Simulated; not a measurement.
# Timings for CHOP: r²SCAN, CCSD(T) and more

CHOP (SMILES [CH+]1O[P]1) has 4 atoms, and is taken here with a charge of +1 and with spin multiplicity 2. A run at the CCSD(T)/def2-TZVPP level (118 basis functions) finished in 37 s, on 1 thread of an Arm Neoverse V1. Every run below took under a minute.

Neighbour distances: P–O 1.78 Å, C–P 1.69 Å, C–O 1.30 Å, C–H 1.08 Å. Single points, run with an electronic-structure code. Settings: unrestricted. Hardware for each run: 1 thread of an Arm Neoverse V1.

| Method | Basis | Energy (hartree) | Wall time | Notes |
| --- | --- | --- | --- | --- |
| r²SCAN-D4 | def2-SVP (51 functions) | −454.58858 | 2.0 s | no search from other starts |
| HF | STO-3G (20 functions) | −448.45936 | 0.14 s |  |

No ratio is drawn from the two times, since the runs differ in settings. ⟨S²⟩ of the unrestricted determinant reaches 1.04, against 0.75 for a pure spin state.

Another geometry was used too. Neighbour distances: P–O 1.87 Å, C–P 1.74 Å, C–O 1.25 Å, C–H 1.10 Å. Single point, run with an electronic-structure code. Settings: def2-TZVPP (118 functions); unrestricted. CCSD(T) (7 frozen orbitals) took 37 s on 1 thread of an Arm Neoverse V1. Result: energy −454.26465 hartree, correlation energy −0.52548 hartree.

The CCSD(T)/def2-TZVPP run was launched with `dft run input.yaml --threads 1 --pin off --max-ram 2610MiB --events-out events.jsonl --progress --plain --runs-dir runs`.

Times are wall-clock times, each measured once on a host shared with other jobs, which makes it rough. The times of the program are those of a development build of December 2026. Unless noted, its times include a search for a lower state from other starts. Results belong to these settings; their convergence is not shown here.
